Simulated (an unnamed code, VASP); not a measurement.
# How long does HSE06 take for AgCNO?

The system is a crystal of composition AgCNO. A run at the HSE06 level (8 atoms, 2×2×4 k mesh) finished in 29 min in VASP, with 1 MPI rank on an AMD EPYC 7R13 (Zen 3).

Cell: 8 atoms, space group P2_1/m, edges of 3.275, 6.115 and 5.604 Å, angles of 90°, 93.5° and 90°, 14.00 Å³ per atom. Single points with forces, stress and bands on a path, run with the unnamed code. Settings: an 8×4×6 k mesh; no spin polarisation. Hardware for each run: 2 threads of an Arm Neoverse V2.

| Method | Basis | Gap (eV) | Pressure (GPa) | Largest force (eV/Å) |
| --- | --- | --- | --- | --- |
| PBE | PAW, 420 eV | 3.09 | 4.7 | 0.733 |
| r²SCAN | PAW, 500 eV | 3.37 | 1.1 | 0.110 |

Another cell: 8 atoms, space group P2_1/m, edges of 5.543, 6.454 and 3.460 Å, angles of 90°, 15.47 Å³ per atom. Single point with forces and stress, computed with VASP 6.6.1. Settings: plane waves to 520 eV with PAW (Ag, C, N, O); a 2×2×4 k mesh; no spin polarisation. HSE06 took 29 min with 1 MPI rank on an AMD EPYC 7R13 (Zen 3). Result: gap 4.33 eV, pressure −0.5 GPa, largest force 0.711 eV/Å.

The forces show that the atoms are well away from equilibrium. The time of HSE06 includes a first step with PBE, which took 48 s.

Each step of the HSE06 run was launched with `mpirun -np 1 vasp_std > vasp.out`.

Each time is the wall time of a single run on a host shared with other jobs, which makes it rough. Gaps are read on the k mesh, which can miss the band edges. The results hold for the settings shown, and need not be converged.
